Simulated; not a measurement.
# Timings for C2H3Si: PBE, PBE0 and more

C2H3Si (SMILES CC#[Si+]) has 6 atoms, and is taken here with a charge of +1 and with spin multiplicity 1. A geometry optimisation at the PBE0-D4/def2-TZVP level (117 basis functions) took 81 s, on 2 threads of an Intel Xeon Platinum 8259CL (Cascade Lake).

Neighbour distances at the start: Si–C 1.76 Å, C–C 1.40 Å, C–H 1.09 to 1.12 Å. Geometry optimisations, computed with an electronic-structure code.

| Method | Basis | Energy (hartree) | Wall time | Hardware |
| --- | --- | --- | --- | --- |
| PBE-D4 | def2-SVP (61 functions) | −366.74101 | 70 s | 1 thread, AMD EPYC (Zen 3) |
| r²SCAN | def2-SVP (61 functions) | −366.90662 | 37 s | 1 thread, Intel Xeon 6975P-C (Granite Rapids) |
| PBE0-D4 | def2-TZVP (117 functions) | −366.95946 | 81 s | 2 threads, Intel Xeon Platinum 8259CL (Cascade Lake) |

No ratio to PBE-D4/def2-SVP is drawn for r²SCAN/def2-SVP or PBE0-D4/def2-TZVP, since the runs differ in hardware and settings.

The PBE0-D4/def2-TZVP run was launched with `dft run in.yaml --threads 2 --pin off --events-out ev --progress --plain --max-ram 4352MiB`.

Each time is the wall time of a single run on a shared host, where other jobs can slow it. The times of the program are those of a development build of December 2026. Unless noted, its times include a search for a lower state from other starts. Results belong to these settings; their convergence is not shown here.
